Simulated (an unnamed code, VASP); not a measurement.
Cs3BiCl6: results and run times by method

The system is a crystal of composition Cs3BiCl6. A relaxation of cell and atoms at the r²SCAN+rVV10 level (10 atoms, 4×4×4 k mesh) needed 5.9 min in the unnamed code, on 4 threads of an Arm Neoverse V2.

Starting cell: 10 atoms, space group R3, edges of 8.290 Å, angles of 59.4°, 39.75 Å³ per atom. Relaxation of cell and atoms, run with the unnamed code. Settings: plane waves to 500 eV with PAW; a 4×4×4 k mesh; no spin polarisation. r²SCAN+rVV10 took 5.9 min on 4 threads of an Arm Neoverse V2. Result: relaxed volume 38.46 Å³/atom, gap 4.52 eV.

The cell is the same as at the start above. Single point with forces and stress, run with VASP 6.6.1. Settings: plane waves to 500 eV with PAW (Bi_d, Cl, Cs_sv); a 4×4×4 k mesh; no spin polarisation. PBEsol result: gap 4.12 eV, pressure 0.0 GPa.

The r²SCAN+rVV10 run was launched with:
    dft run input.yaml --threads 4 --pin off --max-ram 4608MiB --backend cpu --events-out ev --progress --plain --runs-dir out

Times are wall-clock times, each measured once on a shared host, where other jobs can slow it. The unnamed code was a development build of December 2026, and later builds may differ in speed. Gaps are read on the k mesh, which can miss the band edges. Results belong to these settings; their convergence is not shown here.
